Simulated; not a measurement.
How long does CCSD(T) take for C4H9BSi?

C4H9BSi (SMILES BC=C([SiH3])C=C) has 15 atoms, and is taken here as neutral and with spin multiplicity 1. A run at the CCSD(T)/def2-SVP level (133 basis functions) finished in 31 s, on 2 threads of an Intel Xeon at 2.7 GHz.

Neighbour distances include: Si–C 1.92 Å, C–C 1.35 to 1.47 Å, B–C 1.54 Å, Si–H 1.49 Å. Single points, run with an electronic-structure code. Each one ran with 2 threads of an Intel Xeon at 2.7 GHz.

Method   Basis                       Energy (hartree)  Correlation energy (hartree)  Wall time  Notes
MP2      def2-TZVPP (323 functions)  −471.21188        −0.87043                      18 s       10 frozen orbitals
CCSD(T)  def2-SVP (133 functions)    −470.85971        −0.81776                      31 s       10 frozen orbitals

No ratio is drawn from the two times, since the runs differ in settings.

Another geometry was used too. Neighbour distances include: Si–C 1.90 Å, C–C 1.33 to 1.45 Å, B–C 1.53 Å, Si–H 1.46 to 1.47 Å. Single point, computed with an electronic-structure code. Settings: def2-SVP (133 functions); no search from other starts. r²SCAN-D4 took 2.2 s on 2 threads of an Intel Xeon at 2.7 GHz. Result: energy −471.73540 hartree, HOMO–LUMO gap 3.34 eV.

The CCSD(T)/def2-SVP run was launched with:
    dft run input.yaml --threads 2 --pin off --max-ram 5220MiB --events-out events.jsonl --progress --plain --runs-dir runs

Each time is the wall time of a single run on a host shared with other jobs, which makes it rough. The program was a development build of December 2026, and later builds may differ in speed. Unless noted, its times include a search for a lower state from other starts. The results hold for the settings shown, and need not be converged.
